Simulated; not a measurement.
# How long does CCSD(T) take for GaBH2F2?

GaBH2F2 (SMILES F[BH][GaH][F]) has 6 atoms, and is taken here as neutral and with spin multiplicity 1. A run at the CCSD(T)/def2-TZVPP level (169 basis functions) finished in 79 s, on 2 threads of an Arm Neoverse V1. Every run below took under five minutes.

Neighbour distances include: Ga–F 1.77 Å, Ga–B 2.12 Å, B–F 1.32 Å, Ga–H 1.56 Å. Single points, run with an electronic-structure code. Each one ran with 2 threads of an Arm Neoverse V1.

| Method | Basis | Energy (hartree) | Correlation energy (hartree) | HOMO–LUMO gap (eV) | Dipole (D) | Wall time | Notes |
| --- | --- | --- | --- | --- | --- | --- | --- |
| LDA | def2-TZVPP (169 functions) | −2146.16015 | – | 3.37 | – | 1.3 s |  |
| BLYP-D4 | def2-TZVPP (169 functions) | −2150.80880 | – | 3.60 | – | 2.2 s |  |
| B97M-V | def2-TZVPP (169 functions) | −2150.32428 | – | 4.11 | – | 10 s |  |
| r²SCAN-D4 | def2-TZVPP (169 functions) | −2150.64463 | – | 4.14 | 2.27 | 5.0 s | also forces |
| HSE06-D4 | def2-TZVPP (169 functions) | −2150.26429 | – | 5.02 | – | 3.3 s |  |
| PBE0-D4 | def2-TZVPP (169 functions) | −2150.27492 | – | 5.80 | – | 2.9 s |  |
| r²SCANh-D4 | def2-TZVPP (169 functions) | −2150.62179 | – | 4.95 | – | 5.5 s |  |
| PBE-QIDH | def2-TZVPP (169 functions) | −2149.90846 | – | – | – | 5.5 s | 12 frozen orbitals |
| MP2 | def2-QZVPP (320 functions) | −2149.31725 | −1.12081 | – | – | 18 s | 12 frozen orbitals |
| RPA@PBE | def2-TZVPP (169 functions) | −2149.34460 | −1.26906 | – | – | 6.5 s | 12 frozen orbitals |
| CCSD(T) | def2-TZVPP (169 functions) | −2149.00105 | −0.85570 | – | – | 79 s | 12 frozen orbitals |

At the same numerical settings on the same kind of machine, PBE-QIDH/def2-TZVPP took about 4.4 times as long as LDA/def2-TZVPP, RPA@PBE/def2-TZVPP about 5.2 times and CCSD(T)/def2-TZVPP about 63 times. No ratio to LDA/def2-TZVPP is drawn for r²SCAN-D4/def2-TZVPP or MP2/def2-QZVPP, since the runs differ in settings.

The CCSD(T)/def2-TZVPP run was launched with `dft run in.yaml --threads 2 --pin off --events-out ev --progress --plain --max-ram 4352MiB`.

Times are wall-clock times, each measured once on a shared host, where other jobs can slow it. The program was a development build of December 2026, and later builds may differ in speed. Unless noted, its times include a search for a lower state from other starts. Results belong to these settings; their convergence is not shown here.
